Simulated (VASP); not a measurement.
The cost of calculations on NaBa2OsAs6

The system is a crystal of composition NaBa2OsAs6. A run at the r²SCAN level (10 atoms, 6×6×6 k mesh) took 9.0 min in VASP, with 1 MPI rank on an Intel Xeon Platinum 8488C (Sapphire Rapids). Every run below took under ten minutes.

Cell: 10 atoms, space group Fm-3m, edges of 6.670 Å, angles of 60°, 20.99 Å³ per atom. Single point with forces, stress and fields on a grid, run with VASP 6.6.1. Settings: plane waves to 600 eV with PAW (As, Ba_sv, Na_pv, Os); a 6×6×6 k mesh; no spin polarisation. PBEsol took 3.5 min with 1 MPI rank on an AMD EPYC (Zen 5). Result: no gap, pressure 32.1 GPa, largest force 8.115 eV/Å.

The forces show that the atoms are well away from equilibrium.

Another cell: 10 atoms, space group Fm-3m, edges of 6.734 Å, angles of 60°, 21.59 Å³ per atom. Single point with forces and stress, computed with VASP 6.6.1. Settings: plane waves to 660 eV with PAW (As, Ba_sv, Na_pv, Os); a 6×6×6 k mesh; no spin polarisation. r²SCAN took 9.0 min with 1 MPI rank on an Intel Xeon Platinum 8488C (Sapphire Rapids). Result: no gap, pressure 30.2 GPa, largest force 7.391 eV/Å.

The forces show that the atoms are well away from equilibrium. The time of r²SCAN includes a first step with PBE, which took 2.9 min.

Each step of the r²SCAN run was launched with:
    mpirun -np 1 vasp_std > vasp.out

Each time is the wall time of a single run on a host shared with other jobs, which makes it rough. Results belong to these settings; their convergence is not shown here.
